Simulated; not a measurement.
# C4H4BrClO2: results and run times by method

C4H4BrClO2 (SMILES COC(=O)C(Cl)=CBr) has 12 atoms, and is taken here as neutral and with spin multiplicity 1. A run at the CCSD(T)/def2-SVP level (154 basis functions) took 64 s, on 4 threads of an Arm Neoverse V1. Every run below took under five minutes.

Neighbour distances include: C–Br 1.85 Å, C–Cl 1.71 Å, C–O 1.21 to 1.42 Å, C–C 1.34 to 1.50 Å. Single points, computed with an electronic-structure code. Hardware for each run: 4 threads of an Arm Neoverse V1.
- MP2 (def2-TZVPP, 332 functions; 20 frozen orbitals): 14 s; energy −3337.11864 hartree, correlation energy −1.56666 hartree
- CCSD(T) (def2-SVP, 154 functions; 20 frozen orbitals): 64 s; energy −3336.06003 hartree, correlation energy −1.33784 hartree

No cost ratio is given, since the runs differ in settings.

Another geometry was used too. Neighbour distances include: C–Br 1.86 Å, C–Cl 1.71 Å, C–O 1.20 to 1.43 Å, C–C 1.33 to 1.49 Å. Single point, computed with an electronic-structure code. Settings: def2-SVP (154 functions); no search from other starts. r²SCAN-D4 took 2.5 s on 4 threads of an Arm Neoverse V1. Result: energy −3338.73743 hartree.

The CCSD(T)/def2-SVP run was launched with `dft run input.yaml --threads 4 --pin off --max-ram 7830MiB --events-out events.jsonl --progress --plain --runs-dir runs`.

Each time is the wall time of a single run on a shared host, where other jobs can slow it. The program was a development build of December 2026, and later builds may differ in speed. Unless noted, its times include a search for a lower state from other starts. The results hold for the settings shown, and need not be converged.
